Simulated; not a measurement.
# NiF4: results and run times by method

NiF4 (SMILES [F][Ni]([F])([F])[F]) has 5 atoms, and is taken here as neutral and with spin multiplicity 1. A geometry optimisation at the B3LYP/x2c-TZVPPall level (188 basis functions) finished in 3.2 min, on 4 threads of an Arm Neoverse V1.

Neighbour distances at the start: Ni–F 1.71 to 1.73 Å. Geometry optimisations, run with an electronic-structure code. Settings: x2c-TZVPPall (188 functions); unrestricted. Hardware for each run: 4 threads of an Arm Neoverse V1.
- PBE: 51 s; energy −1919.91329 hartree, dipole 0.00 D
- r²SCAN: 2.8 min; energy −1920.31686 hartree, dipole 0.00 D
- HF: 11 min; energy −1917.31933 hartree, dipole 0.00 D
- B3LYP: 3.2 min; energy −1920.49721 hartree, dipole 0.00 D
- BHLYP: 9.4 min; energy −1920.19108 hartree, dipole 1.61 D
- PBE0: 3.2 min; energy −1919.81797 hartree, dipole 0.00 D

No ratio to PBE is drawn for the higher levels, because of possibly different numbers of steps. ⟨S²⟩ of the unrestricted determinant reaches 2.01, against 0.00 for a pure spin state.

The B3LYP run was launched with `dft run input.yaml --threads 4 --pin off --max-ram 8192MiB --backend cpu --events-out ev --progress --plain --runs-dir out`.

Times are wall-clock times, each measured once on a host shared with other jobs, which makes it rough. The program was a development build of December 2026, and later builds may differ in speed. Unless noted, its times include a search for a lower state from other starts. The results hold for the settings shown, and need not be converged.
